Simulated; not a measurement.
# C3H3ClF2: results and run times by method

C3H3ClF2 (SMILES FCC=C(F)Cl) has 9 atoms, and is taken here as neutral and with spin multiplicity 1. A run at the r²SCAN-D4/def2-SVP level (103 basis functions) took 1.7 s, on 2 threads of an Arm Neoverse V2. Every run below took under ten seconds.

Neighbour distances: C–Cl 1.71 Å, C–F 1.34 to 1.37 Å, C–C 1.32 to 1.50 Å, C–H 1.08 to 1.10 Å. Single points, computed with an electronic-structure code. Each run used 2 threads of an Arm Neoverse V2.

| Method | Basis | Energy (hartree) | Wall time | Notes |
| --- | --- | --- | --- | --- |
| r²SCAN-D4 | def2-SVP (103 functions) | −775.40028 | 1.7 s | no search from other starts |
| HF | STO-3G (37 functions) | −764.56181 | 0.14 s |  |

No cost ratio is given, since the runs differ in settings.

The r²SCAN-D4/def2-SVP run was launched with `dft run input.yaml --threads 2 --pin off --max-ram 4350MiB --events-out events.jsonl --progress --plain --runs-dir runs`.

Times are wall-clock times, each measured once on a shared host, where other jobs can slow it. The program was a development build of December 2026, and later builds may differ in speed. Unless noted, its times include a search for a lower state from other starts. Results belong to these settings; their convergence is not shown here.
